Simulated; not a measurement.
# What r²SCAN and CCSD(T) cost for CH6Si3

CH6Si3 (SMILES C1[SiH]=[SiH][SiH2]1) has 10 atoms, and is taken here as neutral and with spin multiplicity 1. A run at the CCSD(T)/def2-SVP level (98 basis functions) needed 13 s, on 2 threads of an Intel Xeon at 2.5 GHz (Skylake/Cascade Lake). Every run below took under a minute.

Neighbour distances: Si–Si 2.14 to 2.32 Å, Si–C 1.89 to 1.92 Å, Si–H 1.49 to 1.50 Å, C–H 1.10 Å. Single points, run with an electronic-structure code. Each run used 2 threads of an Intel Xeon at 2.5 GHz (Skylake/Cascade Lake).
- PBE0 (def2-TZVPD, 220 functions; also forces): 12 s; energy −909.76339 hartree, HOMO–LUMO gap 4.23 eV, dipole 0.68 D
- MP2 (def2-TZVPP, 241 functions; 16 frozen orbitals): 22 s; energy −908.66122 hartree, correlation energy −0.53085 hartree
- CCSD(T) (def2-SVP, 98 functions; 16 frozen orbitals): 13 s; energy −908.28655 hartree, correlation energy −0.50498 hartree

No ratio to PBE0/def2-TZVPD is drawn for MP2/def2-TZVPP or CCSD(T)/def2-SVP, since the runs differ in settings.

Another geometry was used too. Neighbour distances: Si–Si 2.28 to 2.34 Å, Si–C 1.91 to 1.93 Å, Si–H 1.47 to 1.50 Å, C–H 1.09 Å. Single point, run with an electronic-structure code. Settings: def2-SVP (98 functions); no search from other starts. r²SCAN-D4 took 5.1 s on 2 threads of an Intel Xeon at 2.5 GHz (Skylake/Cascade Lake). Result: energy −909.70700 hartree.

The CCSD(T)/def2-SVP run was launched with `dft run input.yaml --threads 2 --pin off --max-ram 4350MiB --events-out events.jsonl --progress --plain --runs-dir runs`.

Times are wall-clock times, each measured once on a host shared with other jobs, which makes it rough. The program was a development build of December 2026, and later builds may differ in speed. Unless noted, its times include a search for a lower state from other starts. Results belong to these settings; their convergence is not shown here.
